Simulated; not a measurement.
# C2H10OSeSi2: results and run times by method

C2H10OSeSi2 (SMILES CO[SiH2][Se][SiH2]C) has 16 atoms, and is taken here as neutral and with spin multiplicity 1. A run at the CCSD(T)/def2-SVP level (160 basis functions) needed 38 s, on 4 threads of an Arm Neoverse V2.

Neighbour distances include: Si–Se 2.29 to 2.31 Å, Si–O 1.67 Å, Si–C 1.88 Å, C–O 1.41 Å. Single points, run with an electronic-structure code. Hardware for each run: 4 threads of an Arm Neoverse V2.

| Method | Basis | Energy (hartree) | Correlation energy (hartree) | Wall time | Notes |
| --- | --- | --- | --- | --- | --- |
| MP2 | def2-TZVPP (365 functions) | −3135.43379 | −1.11480 | 9.6 s | 22 frozen orbitals |
| CCSD(T) | def2-SVP (160 functions) | −3134.63255 | −1.00355 | 38 s | 22 frozen orbitals |

No ratio is drawn from the two times, since the runs differ in settings.

Another geometry was used too. Neighbour distances include: Si–Se 2.29 to 2.30 Å, Si–O 1.62 Å, Si–C 1.90 Å, C–O 1.40 Å. Single point, run with an electronic-structure code. Settings: def2-SVP (160 functions); no search from other starts. r²SCAN-D4 took 1.8 s on 4 threads of an Arm Neoverse V2. Result: energy −3137.33888 hartree.

The CCSD(T)/def2-SVP run was launched with `dft run input.yaml --threads 4 --pin off --max-ram 7830MiB --events-out events.jsonl --progress --plain --runs-dir runs`.

Times are wall-clock times, each measured once on a host shared with other jobs, which makes it rough. The times of the program are those of a development build of December 2026. Unless noted, its times include a search for a lower state from other starts. Results belong to these settings; their convergence is not shown here.
